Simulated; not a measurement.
# Ti3O4: results and run times by method

Ti3O4 has 7 atoms, and is taken here with a charge of +1 and with spin multiplicity 2. A run at the RPA@PBE/def2-TZVP level (259 basis functions) finished in 23 s, on 4 threads of an Arm Neoverse V2, building on an earlier run. Every run below took under five minutes.

Neighbour distances: Ti–Ti 2.70 to 2.71 Å, Ti–O 1.74 to 1.91 Å. Single points, computed with an electronic-structure code. Settings: unrestricted; no search from other starts. Each run used 4 threads of an Arm Neoverse V2.

| Method | Basis | Energy (hartree) | Correlation energy (hartree) | Wall time | Notes |
| --- | --- | --- | --- | --- | --- |
| PBE-D4 | def2-TZVP (259 functions) | −2848.59808 | – | 13 s | started from an earlier run; also forces |
| B97M-V | def2-TZVP (259 functions) | −2848.78525 | – | 58 s | started from an earlier run |
| r²SCAN-D4 | def2-TZVP (259 functions) | −2849.31516 | – | 64 s | started from an earlier run |
| HF | STO-3G (74 functions) | −2815.15943 | – | 2.6 s |  |
| LC-ωPBE | def2-TZVP (259 functions) | −2848.74845 | – | 41 s | started from an earlier run |
| PBE0-D4 | def2-TZVP (259 functions) | −2848.58371 | – | 87 s | started from an earlier run |
| MP2 | def2-TZVP (259 functions) | −2846.85864 | −1.94446 | 39 s | 19 frozen orbitals; started from an earlier run |
| RPA@PBE | def2-TZVP (259 functions) | −2847.66324 | −3.06450 | 23 s | 19 frozen orbitals; started from an earlier run |

No ratio to PBE-D4/def2-TZVP is drawn for the higher levels, since the runs differ in settings. ⟨S²⟩ of the unrestricted determinant reaches 1.78, against 0.75 for a pure spin state.

The RPA@PBE/def2-TZVP run was launched with `dft run in.yaml --threads 4 --pin off --events-out ev --progress --plain --max-ram 4787MiB`.

Times are wall-clock times, each measured once on a host shared with other jobs, which makes it rough. The program was a development build of December 2026, and later builds may differ in speed. Results belong to these settings; their convergence is not shown here.
